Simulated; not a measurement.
# CH12N4OTi: results and run times by method

CH12N4OTi has 19 atoms, and is taken here as neutral and with spin multiplicity 1. A run at the CCSD(T)/def2-TZVP level (292 basis functions) finished in 2.4 min, on 8 threads of an Intel Xeon 6975P-C (Granite Rapids). Every run below took under five minutes.

Neighbour distances include: Ti–O 2.64 Å, Ti–N 1.87 to 1.94 Å, C–O 1.40 Å, O–H 0.99 Å. The geometry comes from a search for a transition state. Single points, computed with an electronic-structure code. Each run used 8 threads of an Intel Xeon 6975P-C (Granite Rapids).

| Method | Basis | Energy (hartree) | Dipole (D) | Wall time | Notes |
| --- | --- | --- | --- | --- | --- |
| LDA | def2-TZVPP | −1184.54028 | 1.16 | 1.8 s | also forces |
| PBE-D4 | def2-TZVPP | −1188.70766 | 1.11 | 2.4 s | also forces |
| B97M-V | def2-TZVPP | −1189.03390 | 1.07 | 7.0 s | also forces |
| r²SCAN-D4 | def2-TZVPP | −1189.10616 | 1.12 | 4.2 s | also forces |
| B3LYP-D4 | def2-TZVPP | −1189.36350 | 1.12 | 4.8 s | also forces |
| PBE0-D4 | def2-TZVPP | −1188.72336 | 1.12 | 4.8 s | also forces |
| ωB97M-V | def2-TZVPP | −1189.09456 | 1.08 | 9.2 s | also forces |
| PBE-QIDH | def2-TZVPP | −1188.55049 | – | 7.2 s |  |
| MP2 | def2-TZVPP | −1187.92111 | – | 5.3 s |  |
| CCSD(T) | def2-TZVP (292 functions) | −1187.94857 | – | 2.4 min |  |

With matching settings and hardware, r²SCAN-D4/def2-TZVPP took about 1.8 times as long as PBE-D4/def2-TZVPP, and ωB97M-V/def2-TZVPP about 3.9 times. No ratio to PBE-D4/def2-TZVPP is drawn for PBE-QIDH/def2-TZVPP, MP2/def2-TZVPP or CCSD(T)/def2-TZVP, since the runs differ in settings.

The CCSD(T)/def2-TZVP run was launched with `dft run input.yaml --threads 8 --pin off --max-ram 18432MiB --backend cpu --events-out ev --progress --plain --runs-dir out`.

Times are wall-clock times, each measured once on a shared host, where other jobs can slow it. The program was a development build of December 2026, and later builds may differ in speed. Unless noted, its times include a search for a lower state from other starts. Results belong to these settings; their convergence is not shown here.
